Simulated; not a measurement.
# What PBE and PBE0 cost for C31H19F3OSe4

C31H19F3OSe4 has 58 atoms, and is taken here as neutral and with spin multiplicity 3, which need not be its ground state. A run at the PBE0-D4/def2-SVP level (713 basis functions) took 13 s, on one NVIDIA H100 GPU and 4 threads of an AMD EPYC 7R13 (Zen 3). Every run below took under a minute.

Neighbour distances include: C–Se 1.79 to 2.00 Å, C–F 1.32 to 1.35 Å, C–O 1.36 to 1.42 Å, C–C 1.34 to 1.46 Å. Single points, computed with an electronic-structure code. Settings: def2-SVP (713 functions); unrestricted; no search from other starts; density fitting. Each run used one NVIDIA H100 GPU and 4 threads of an AMD EPYC 7R13 (Zen 3).

| Method | Energy (hartree) | Wall time | Notes |
| --- | --- | --- | --- |
| PBE-D4 | −11167.97100 | 6.5 s | started from an earlier run |
| PBE0-D4 | −11168.31704 | 13 s |  |

No cost ratio is given, since the runs differ in settings. ⟨S²⟩ of the unrestricted determinant reaches 2.24, against 2.00 for a pure spin state.

The PBE0-D4 run was launched with `dft run in.yaml --threads 4 --pin off --events-out ev --progress --plain --max-ram 63488MiB --backend cuda --devices 0, --max-vram 37GiB`.

Times are wall-clock times, each measured once on a host shared with other jobs, which makes it rough. Other jobs may have used the GPU too. The program was a development build of December 2026, and later builds may differ in speed. Results belong to these settings; their convergence is not shown here.
